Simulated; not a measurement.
# How long does r²SCAN take for CHClSiSn?

CHClSiSn (SMILES [SiH]#[C][Sn][Cl]) has 5 atoms, and is taken here as neutral and with spin multiplicity 1. A run at the r²SCAN-D4/def2-SVP level (81 basis functions) took 0.70 s, on 2 threads of an Intel Xeon 6975P-C (Granite Rapids). Every run below took under ten seconds.

Neighbour distances: Sn–Cl 2.44 Å, Sn–C 2.22 Å, Si–C 1.71 Å, Si–H 1.46 Å. Single points, run with an electronic-structure code. Each run used 2 threads of an Intel Xeon 6975P-C (Granite Rapids).

| Method | Basis | Energy (hartree) | HOMO–LUMO gap (eV) | Wall time | Notes |
| --- | --- | --- | --- | --- | --- |
| r²SCAN-D4 | def2-SVP (81 functions) | −1002.33825 | 2.63 | 0.70 s | no search from other starts; core potential |
| HF | STO-3G (51 functions) | −6741.27330 | – | 0.38 s |  |

No cost ratio is given, since the runs differ in settings.

The r²SCAN-D4/def2-SVP run was launched with `dft run input.yaml --threads 2 --pin off --max-ram 4350MiB --events-out events.jsonl --progress --plain --runs-dir runs`.

Each time is the wall time of a single run on a shared host, where other jobs can slow it. The times of the program are those of a development build of December 2026. Unless noted, its times include a search for a lower state from other starts. Results belong to these settings; their convergence is not shown here.
